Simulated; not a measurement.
# MgGa15N16H at 3 levels of theory: results, times and hardware

The system is a supercell of composition MgGa15N16H with a charge of −1 per cell. A run at the HSE06 level (33 atoms, 1×1×1 shifted k mesh) finished in 45 s, on one NVIDIA H100 GPU and 2 threads of an AMD EPYC 7R13 (Zen 3), building on an earlier run. Every run below took under a minute.

Cell: 33 atoms, edges of 6.437, 6.437 and 10.487 Å, angles of 90°, 90° and 120°, 11.40 Å³ per atom. Single points with forces, computed with an electronic-structure code. Settings: a 1×1×1 shifted k mesh; spin-polarised; total moment held. Each run used one NVIDIA H100 GPU and 2 threads of an AMD EPYC 7R13 (Zen 3).

| Method | Basis | Gap (eV) | Largest force (eV/Å) | Net moment (μB) | Wall time | Notes |
| --- | --- | --- | --- | --- | --- | --- |
| PBE | PAW (an earlier set), 550 eV | 0.12 | 0.018 | 1.00 | 8.0 s |  |
| r²SCAN | PAW (an earlier set), 500 eV | 0.18 | 0.371 | 1.00 | 7.0 s |  |
| HSE06 | PAW (an earlier set), 420 eV | 0.61 | 0.405 | 1.00 | 45 s | started from an earlier run; also populations, field gradients and analysis of states |

No ratio to PBE is drawn for r²SCAN or HSE06, since the runs differ in settings. At one k point in this cell, the results of HSE06 may be off.

Each time is the wall time of a single run on a shared host, where other jobs can slow it. Other jobs may have used the GPU too. The program was a development build of December 2026, and later builds may differ in speed. With spin, its times can include a search for a lower state. Gaps lie between the cell's highest filled and lowest empty level on the k mesh. The 1×1×1 mesh is coarse, and a denser one would cost more. Results belong to these settings; their convergence is not shown here.
